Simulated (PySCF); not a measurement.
# How long does B3LYP take for C2H8FGaO?

C2H8FGaO (SMILES C[O+](C)[GaH2-][F]) has 13 atoms, and is taken here as neutral and with spin multiplicity 1. An NMR calculation at the B3LYP/pcSseg-1 level (149 basis functions) finished in 14 s in PySCF, on 1 thread of an Arm Neoverse V2. Every run below took under a minute.

Neighbour distances include: Ga–F 1.79 Å, Ga–O 2.11 Å, C–O 1.42 Å, Ga–H 1.57 Å. NMR calculations, run with PySCF 2.14.0 (with in-house routines). Settings: pcSseg-1 (149 functions); density fitting.
- BLYP: 19 s on 1 thread of an Arm Neoverse V2; mean C shielding 110.5 ppm, mean H shielding 27.40 ppm, HOMO–LUMO gap 6.18 eV
- PBE: 19 s on 1 thread of an Arm Neoverse V2; mean C shielding 115.7 ppm, mean H shielding 27.24 ppm, HOMO–LUMO gap 6.17 eV
- B3LYP: 14 s on 1 thread of an Arm Neoverse V2; mean C shielding 115.9 ppm, mean H shielding 27.51 ppm, HOMO–LUMO gap 7.99 eV
- PBE0: 13 s on 1 thread of an Arm Neoverse V1; mean C shielding 121.9 ppm, mean H shielding 27.42 ppm, HOMO–LUMO gap 8.45 eV

With matching settings and hardware, B3LYP took about 0.76 times as long as PBE. A ratio under one can come from fewer iterations or a quieter host. No ratio to PBE is drawn for PBE0, since the runs differ in hardware.

Times are wall-clock times, each measured once on a host shared with other jobs, which makes it rough. Results belong to these settings; their convergence is not shown here.
